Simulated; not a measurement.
# How long does HSE06 take for CeS2?

The system is a crystal of composition CeS2. A run at the HSE06 level (3 atoms, 6×6×4 k mesh) needed 63 s, on 2 threads of an Arm Neoverse V2. Every run below took under five minutes.

Cell: 3 atoms, space group P-3m1, edges of 4.157, 4.157 and 6.533 Å, angles of 90°, 90° and 120°, 32.59 Å³ per atom. Single points with forces, stress, populations and fields on a grid, run with an electronic-structure code. Settings: no spin polarisation. Each one ran with 2 threads of an Arm Neoverse V2.
- PBE (plane waves to 420 eV with PAW; 10×10×6 mesh; also bands on a path, DOS and Bader charges): 25 s; gap 1.24 eV, pressure 0.0 GPa, largest force 0.000 eV/Å
- r²SCAN (plane waves to 500 eV with PAW; 10×10×6 mesh): 19 s; gap 1.43 eV, pressure −0.4 GPa, largest force 0.019 eV/Å
- HSE06 (plane waves to 420 eV with PAW; 6×6×4 mesh): 63 s; gap 2.33 eV, pressure −1.9 GPa, largest force 0.222 eV/Å

No ratio to PBE is drawn for r²SCAN or HSE06, since the runs differ in settings.

The HSE06 run was launched with `dft run input.yaml --threads 2 --pin off --max-ram 2662MiB --backend cpu --events-out ev --progress --plain --runs-dir out`.

Times are wall-clock times, each measured once on a shared host, where other jobs can slow it. The times of the program are those of a development build of December 2026. Gaps are read on the k mesh, which can miss the band edges. Results belong to these settings; their convergence is not shown here.
